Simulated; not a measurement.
# Timings for C4H8N2Ni: PBE, CCSD(T) and more

C4H8N2Ni has 15 atoms, and is taken here as neutral and with spin multiplicity 1. A run at the CCSD(T)/def2-SVP level (155 basis functions) needed 1.7 min, on 4 threads of an Arm Neoverse V1, building on an earlier run. Every run below took under five minutes.

Neighbour distances include: Ni–N 1.84 Å, C–N 1.16 Å, C–C 1.45 Å, Ni–H 1.45 Å. Single points, run with an electronic-structure code. Settings: no search from other starts; started from an earlier run. Each one ran with 4 threads of an Arm Neoverse V1.

| Method | Basis | Energy (hartree) | Correlation energy (hartree) | HOMO–LUMO gap (eV) | Dipole (D) | Wall time | Notes |
| --- | --- | --- | --- | --- | --- | --- | --- |
| BLYP-D4 | def2-TZVP (279 functions) | −1775.20193 | – | 2.71 | – | 4.4 s |  |
| PBE-D4 | def2-TZVP (279 functions) | −1774.61942 | – | 2.69 | 6.78 | 4.8 s | also forces |
| r²SCAN-D4 | def2-TZVP (279 functions) | −1775.00280 | – | 2.89 | – | 8.0 s |  |
| HF | def2-TZVP (279 functions) | −1771.80958 | – | 9.85 | – | 5.5 s |  |
| CAM-B3LYP-D4 | def2-TZVP (279 functions) | −1775.10711 | – | 7.47 | – | 8.0 s |  |
| PBE0-D4 | def2-TZVP (279 functions) | −1774.58326 | – | 5.01 | – | 8.5 s |  |
| MP2 | def2-TZVP (279 functions) | −1773.61233 | −1.80274 | – | – | 10 s | 11 frozen orbitals |
| CCSD(T) | def2-SVP (155 functions) | −1772.75046 | −1.44976 | – | – | 1.7 min | 11 frozen orbitals |

No ratio to PBE-D4/def2-TZVP is drawn for the higher levels, since the runs differ in settings.

The CCSD(T)/def2-SVP run was launched with `dft run in.yaml --threads 4 --pin off --events-out ev --progress --plain --max-ram 4787MiB`.

Each time is the wall time of a single run on a shared host, where other jobs can slow it. The program was a development build of December 2026, and later builds may differ in speed. Results belong to these settings; their convergence is not shown here.
